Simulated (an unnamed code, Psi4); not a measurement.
GeH2Br: results and run times by method

GeH2Br (SMILES [GeH2+][Br]) has 4 atoms, and is taken here with a charge of +1 and with spin multiplicity 1. A run at the CCSD(T)/def2-TZVPP level (124 basis functions) took 4.3 s in the unnamed code, on 2 threads of an Intel Xeon 6975P-C (Granite Rapids).

Neighbour distances: Ge–Br 2.19 Å, Ge–H 1.52 Å. Single points, run with the unnamed code. Settings: def2-TZVPP (124 functions). Hardware for each run: 2 threads of an Intel Xeon 6975P-C (Granite Rapids).

Method     Energy (hartree)  Correlation energy (hartree)  HOMO–LUMO gap (eV)  Wall time  Notes
PBE-D4     −4651.36606       –                             –                   0.70 s
r²SCAN-D4  −4652.04051       –                             –                   1.5 s
B3LYP-D4   −4652.14680       –                             –                   1.2 s
PBE0-D4    −4651.50806       –                             5.29                1.1 s
ωB97M-V    −4651.80098       –                             –                   3.1 s
CCSD(T)    −4649.21698       −0.53280                      –                   4.3 s      18 frozen orbitals

With matching settings and hardware, ωB97M-V took about 2.0 times as long as r²SCAN-D4, and CCSD(T) about 2.9 times.

Another geometry was used too. Neighbour distances: Ge–Br 2.31 Å, Ge–H 1.55 Å. Single points, run with Psi4 1.11. Settings: aug-cc-pVDZ (90 functions).

Method      Energy (hartree)  Correlation energy (hartree)  HOMO–LUMO gap (eV)  Hardware                                       Notes
ωB97M-V     −4651.70667       –                             7.59                1 thread, Intel Xeon 6975P-C (Granite Rapids)
DSD-PBEP86  −4650.17850       –                             –                   1 thread, AMD EPYC 9R45 (Zen 5)                18 frozen orbitals; density fitting for correlation
CCSD        −4648.85079       −0.27097                      –                   1 thread, AMD EPYC 7571                        18 frozen orbitals

No ratio to ωB97M-V is drawn for DSD-PBEP86 or CCSD, since the runs differ in hardware and settings.

The CCSD(T)/def2-TZVPP run was launched with:
    dft run in.yaml --threads 2 --pin off --events-out ev --progress --plain --max-ram 4352MiB

Each time is the wall time of a single run on a shared host, where other jobs can slow it. The times of the unnamed code are those of a development build of December 2026. Unless noted, its times include a search for a lower state from other starts. Results belong to these settings; their convergence is not shown here.
